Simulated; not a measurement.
# The cost of calculations on SeSO

SeSO (SMILES o1s[se]1) has 3 atoms, and is taken here as neutral and with spin multiplicity 1. A geometry optimisation at the ωB97X-V/def2-SVP level (64 basis functions) needed 21 s, on 1 thread of an Intel Xeon Platinum 8488C (Sapphire Rapids). Every run below took under a minute.

Neighbour distances: Se–S 2.14 Å, Se–O 1.84 Å, S–O 1.67 Å. Single points, computed with an electronic-structure code. Hardware for each run: 1 thread of an Arm Neoverse V1.

| Method | Basis | Energy (hartree) | Wall time | Notes |
| --- | --- | --- | --- | --- |
| r²SCAN-D4 | def2-SVP (64 functions) | −2874.32318 | 1.5 s | no search from other starts |
| HF | STO-3G (32 functions) | −2840.49084 | 0.18 s |  |

No cost ratio is given, since the runs differ in settings.

Neighbour distances at the start: Se–S 2.22 Å, Se–O 1.90 Å, S–O 1.75 Å. Geometry optimisation, run with an electronic-structure code. Settings: def2-SVP (64 functions). ωB97X-V took 21 s on 1 thread of an Intel Xeon Platinum 8488C (Sapphire Rapids). Result: energy −2874.07867 hartree, dipole 1.82 D.

The ωB97X-V/def2-SVP run was launched with `dft run input.yaml --threads 1 --pin off --max-ram 2560MiB --backend cpu --events-out ev --progress --plain --runs-dir out`.

Each time is the wall time of a single run on a host shared with other jobs, which makes it rough. The times of the program are those of a development build of December 2026. Unless noted, its times include a search for a lower state from other starts. Results belong to these settings; their convergence is not shown here.
